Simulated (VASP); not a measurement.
How long does r²SCAN take for Co4?

The system is a supercell of composition Co4. A run at the r²SCAN level (4 atoms, 21×21×10 k mesh) took 33 min in VASP, with 1 MPI rank on an AMD EPYC (Zen 5).

Cell: 4 atoms, edges of 2.476, 2.476 and 7.993 Å, angles of 90°, 90° and 120°, 10.61 Å³ per atom. Single point with forces, stress and populations, run with VASP 6.6.1. Settings: plane waves to 580 eV with PAW (Co); a 21×21×10 k mesh; spin-polarised. r²SCAN took 33 min with 1 MPI rank on an AMD EPYC (Zen 5). Result: no gap, pressure −0.2 GPa, net moment 6.92 μB.

The time of r²SCAN includes a first step with PBE, which took 7.2 min.

Another structure of this composition: 4 atoms, edges of 2.495, 2.495 and 8.056 Å, angles of 90°, 90° and 120°, 10.86 Å³ per atom. Single point with forces, stress and populations, run with VASP 6.6.1. Settings: plane waves to 520 eV with PAW (Co); a 21×21×10 k mesh; spin-polarised. PBE took 12 min with 1 MPI rank on an Intel Xeon (Emerald Rapids). Result: no gap, pressure −0.8 GPa, net moment 6.40 μB.

Each step of the r²SCAN run was launched with:
    mpirun -np 1 vasp_std > vasp.out

Each time is the wall time of a single run on a host shared with other jobs, which makes it rough. Results belong to these settings; their convergence is not shown here.
